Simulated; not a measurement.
C10H12O2Zr at 3 levels of theory: results, times and hardware

C10H12O2Zr has 25 atoms, and is taken here as neutral and with spin multiplicity 3, which need not be its ground state. A run at the PBE0-D4/def2-SVP level (259 basis functions) took 1.8 min, on 4 threads of an Arm Neoverse V1. Every run below took under five minutes.

Neighbour distances include: Zr–O 2.00 Å, Zr–C 2.55 to 2.57 Å, C–C 1.42 to 1.43 Å, O–H 0.96 Å. Single points, run with an electronic-structure code. Settings: def2-SVP (259 functions); unrestricted; no search from other starts; core potential. Each run used 4 threads of an Arm Neoverse V1.

Method     Energy (hartree)  Wall time  Notes
PBE-D4     −584.79008        24 s       started from an earlier run
r²SCAN-D4  −585.13845        1.8 min    started from an earlier run
PBE0-D4    −584.79082        1.8 min

No ratio to PBE-D4 is drawn for r²SCAN-D4 or PBE0-D4, because of different settings or a start from an earlier run.

The PBE0-D4 run was launched with:
    dft run in.yaml --threads 4 --pin off --events-out ev --progress --plain --max-ram 6963MiB

Times are wall-clock times, each measured once on a host shared with other jobs, which makes it rough. The program was a development build of December 2026, and later builds may differ in speed. The results hold for the settings shown, and need not be converged.
